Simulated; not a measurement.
# C4H3FO3: results and run times by method

C4H3FO3 (SMILES C=C(F)C(=O)OC=O) has 11 atoms, and is taken here as neutral and with spin multiplicity 1. A run at the CCSD(T)/def2-SVP level (127 basis functions) finished in 17 s, on 2 threads of an AMD EPYC 9R45 (Zen 5).

Neighbour distances: C–F 1.33 Å, C–O 1.18 to 1.37 Å, C–C 1.33 to 1.49 Å, C–H 1.09 to 1.11 Å. Single points, computed with an electronic-structure code. Each one ran with 2 threads of an AMD EPYC 9R45 (Zen 5).

| Method | Basis | Energy (hartree) | Correlation energy (hartree) | Wall time | Notes |
| --- | --- | --- | --- | --- | --- |
| MP2 | def2-TZVPP (290 functions) | −478.96773 | −1.54728 | 5.1 s | 8 frozen orbitals |
| CCSD(T) | def2-SVP (127 functions) | −478.14920 | −1.30143 | 17 s | 8 frozen orbitals |

No cost ratio is given, since the runs differ in settings.

Another geometry was used too. Neighbour distances: C–F 1.34 Å, C–O 1.18 to 1.37 Å, C–C 1.33 to 1.49 Å, C–H 1.07 to 1.10 Å. Single point, run with an electronic-structure code. Settings: def2-SVP (127 functions); no search from other starts. r²SCAN-D4 took 1.1 s on 2 threads of an AMD EPYC 9R45 (Zen 5). Result: energy −479.11627 hartree.

The CCSD(T)/def2-SVP run was launched with `dft run input.yaml --threads 2 --pin off --max-ram 4350MiB --events-out events.jsonl --progress --plain --runs-dir runs`.

Times are wall-clock times, each measured once on a host shared with other jobs, which makes it rough. The times of the program are those of a development build of December 2026. Unless noted, its times include a search for a lower state from other starts. The results hold for the settings shown, and need not be converged.
